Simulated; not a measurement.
# Cs3Sc2I9 at 2 levels of theory: results, times and hardware

The system is a periodic cell of composition Cs3Sc2I9. A run at the r²SCAN level (28 atoms, 4×4×2 k mesh) took 6.3 min, on 2 threads of an Arm Neoverse V1. Every run below took under ten minutes.

Cell: 28 atoms, space group P6_3/mmc, edges of 8.507, 8.507 and 21.370 Å, angles of 90°, 90° and 120°, 47.83 Å³ per atom. Single points with forces and stress, computed with an electronic-structure code. Settings: no spin polarisation.
- PBE (plane waves to 420 eV with PAW; 3×3×1 mesh): 26 s on 4 threads of an Arm Neoverse V1; gap 2.09 eV, pressure −0.1 GPa, largest force 0.057 eV/Å
- r²SCAN (plane waves to 500 eV with PAW; 4×4×2 mesh; also populations and field gradients): 6.3 min on 2 threads of an Arm Neoverse V1; gap 2.43 eV, pressure −0.5 GPa, largest force 0.082 eV/Å

No cost ratio is given, since the runs differ in hardware and settings.

The r²SCAN run was launched with `dft run input.yaml --threads 2 --pin off --max-ram 5120MiB --backend cpu --events-out ev --progress --plain --runs-dir out`.

Times are wall-clock times, each measured once on a shared host, where other jobs can slow it. The program was a development build of December 2026, and later builds may differ in speed. Gaps are read on the k mesh, which can miss the band edges. Results belong to these settings; their convergence is not shown here.
